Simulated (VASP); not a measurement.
# The cost of calculations on Rb

The system is a crystal of composition Rb. A relaxation of cell and atoms at the r²SCAN level (8 atoms, 4×4×4 k mesh) finished in 58 min in VASP, with 1 MPI rank on an Intel Xeon.

Starting cell: 8 atoms, space group Pm-3n, edges of 9.012 Å, angles of 90°, 91.48 Å³ per atom. Relaxations of cell and atoms, run with VASP 6.6.1. Settings: plane waves to 600 eV with PAW (Rb_sv); a 4×4×4 k mesh; no spin polarisation. Hardware for each run: 1 MPI rank on an Intel Xeon.

| Method | Relaxed volume (Å³/atom) | Gap (eV) | Wall time |
| --- | --- | --- | --- |
| PBEsol | 87.16 | none | 50 min |
| r²SCAN | 95.06 | none | 58 min |

No cost ratio is given, since the runs differ in settings. The cell relaxes to 95.06 Å³ per atom with r²SCAN, against 87.16 with PBEsol. The time of r²SCAN includes a first step with PBE, which took 4.1 min.

Each step of the r²SCAN run was launched with `mpirun -np 1 vasp_std > vasp.out`.

Times are wall-clock times, each measured once on a host shared with other jobs, which makes it rough. Results belong to these settings; their convergence is not shown here.
